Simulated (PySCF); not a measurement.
# How long does PBE0 take for C4H3?

C4H3 has 7 atoms, and is taken here with a charge of +1 and with spin multiplicity 3, which need not be its ground state. A run at the PBE0-D3(BJ)/def2-TZVP level (142 basis functions) needed 9.6 s in PySCF, on 1 thread of an Arm Neoverse N1.

Neighbour distances: C–C 1.25 to 1.37 Å, C–H 1.10 Å. Single point, computed with PySCF 2.14.0 (with in-house routines). Settings: def2-TZVP (142 functions); unrestricted; density fitting. M06-2X took 25 s on 1 thread of an Arm Neoverse N1. Result: energy −153.62222 hartree.

Another geometry was used too. Neighbour distances: C–C 1.27 to 1.41 Å, C–H 1.11 to 1.12 Å. Single point, computed with PySCF 2.14.0 (with in-house routines). Settings: def2-TZVP (142 functions); unrestricted; density fitting. PBE0-D3(BJ) took 9.6 s on 1 thread of an Arm Neoverse N1. Result: energy −153.51033 hartree.

Each time is the wall time of a single run on a host shared with other jobs, which makes it rough. Results belong to these settings; their convergence is not shown here.
